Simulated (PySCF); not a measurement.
GeH2F2 at 2 levels of theory: results, times and hardware

The system is GeH2F2 in a periodic box. A run at the G₀W₀@PBE0 level (5 atoms, 1×1×1 k mesh) needed 9.8 s in PySCF, on 2 threads of an Arm Neoverse V2, building on an earlier run. Every run below took under a minute.

Cell: 5 atoms, edges of 12.000 Å, angles of 90°. Single points, computed with PySCF 2.14.0. Settings: Gaussian basis def2-svp (all-electron); a 1×1×1 k mesh; no spin polarisation; integrals read from an earlier run. Hardware for each run: 2 threads of an Arm Neoverse V2.

Method     Gap (eV)  Correlation energy (eV/atom)  Wall time  Notes
RPA@PBE    –         −4.747                        16 s       11 frozen bands; time includes a second solve with a finite-size correction
G₀W₀@PBE0  15.32     –                             9.8 s      11 frozen bands

No cost ratio is given, because of a start from an earlier run. The 15.32 eV of G₀W₀@PBE0 is a quasiparticle gap; its starting point has 10.25 eV.

The G₀W₀@PBE0 run was launched with:
    OMP_NUM_THREADS=2 python -u run.py > log

Times are wall-clock times, each measured once on a shared host, where other jobs can slow it. Gaps lie between the cell's highest filled and lowest empty level on the k mesh. Results belong to these settings; their convergence is not shown here.
